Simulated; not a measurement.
# CHClFTe: results and run times by method

CHClFTe (SMILES F[CH][Te]Cl) has 5 atoms, and is taken here as neutral and with spin multiplicity 2. A run at the CCSD(T)/def2-SVP level (77 basis functions) needed 61 s, on 1 thread of an AMD EPYC (Zen 3). Every run below took under five minutes.

Neighbour distances: Te–Cl 2.42 Å, C–Te 2.04 Å, C–F 1.32 Å, C–H 1.10 Å. Single points, computed with an electronic-structure code. Settings: unrestricted; core potential. Hardware for each run: 1 thread of an AMD EPYC (Zen 3).

| Method | Basis | Energy (hartree) | Correlation energy (hartree) | Dipole (D) | Wall time | Notes |
| --- | --- | --- | --- | --- | --- | --- |
| PBE0 | def2-TZVPD (191 functions) | −866.51404 | – | 2.82 | 41 s | also forces |
| MP2 | def2-TZVPP (168 functions) | −865.44112 | −1.03025 | – | 30 s | 11 frozen orbitals |
| CCSD(T) | def2-SVP (77 functions) | −864.65313 | −0.59180 | – | 61 s | 11 frozen orbitals |

No ratio to PBE0/def2-TZVPD is drawn for MP2/def2-TZVPP or CCSD(T)/def2-SVP, since the runs differ in settings.

Another geometry was used too. Neighbour distances: Te–Cl 2.34 Å, C–Te 2.06 Å, C–F 1.35 Å, C–H 1.08 Å. Single point, run with an electronic-structure code. Settings: def2-SVP (77 functions); unrestricted; no search from other starts; core potential. r²SCAN-D4 took 9.3 s on 1 thread of an AMD EPYC (Zen 3). Result: energy −866.45877 hartree.

The CCSD(T)/def2-SVP run was launched with `dft run input.yaml --threads 1 --pin off --max-ram 2610MiB --events-out events.jsonl --progress --plain --runs-dir runs`.

Each time is the wall time of a single run on a host shared with other jobs, which makes it rough. The times of the program are those of a development build of December 2026. Unless noted, its times include a search for a lower state from other starts. Results belong to these settings; their convergence is not shown here.
